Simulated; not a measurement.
# C4H12F4S2Sn: results and run times by method

C4H12F4S2Sn has 23 atoms, and is taken here with a charge of −1 and with spin multiplicity 2. A run at the PBE0-D4/def2-SVP level (234 basis functions) needed 15 s, on 4 threads of an Arm Neoverse V2.

Neighbour distances: Sn–S 2.65 Å, Sn–F 1.99 to 2.00 Å, C–S 1.83 Å, C–H 1.11 Å. Single points, run with an electronic-structure code. Settings: def2-SVP (234 functions); unrestricted; no search from other starts; core potential. Hardware for each run: 4 threads of an Arm Neoverse V2.

| Method | Energy (hartree) | Wall time | Notes |
| --- | --- | --- | --- |
| PBE-D4 | −1568.22291 | 8.5 s | started from an earlier run |
| HF | −1563.98995 | 10 s | started from an earlier run |
| PBE0-D4 | −1568.32052 | 15 s |  |

No ratio to PBE-D4 is drawn for PBE0-D4, since the runs differ in settings. The highest filled level lies above zero in at least one run, where the extra charge is then held only by the finite basis.

The PBE0-D4 run was launched with `dft run in.yaml --threads 4 --pin off --events-out ev --progress --plain --max-ram 6963MiB`.

Times are wall-clock times, each measured once on a shared host, where other jobs can slow it. The program was a development build of December 2026, and later builds may differ in speed. The results hold for the settings shown, and need not be converged.
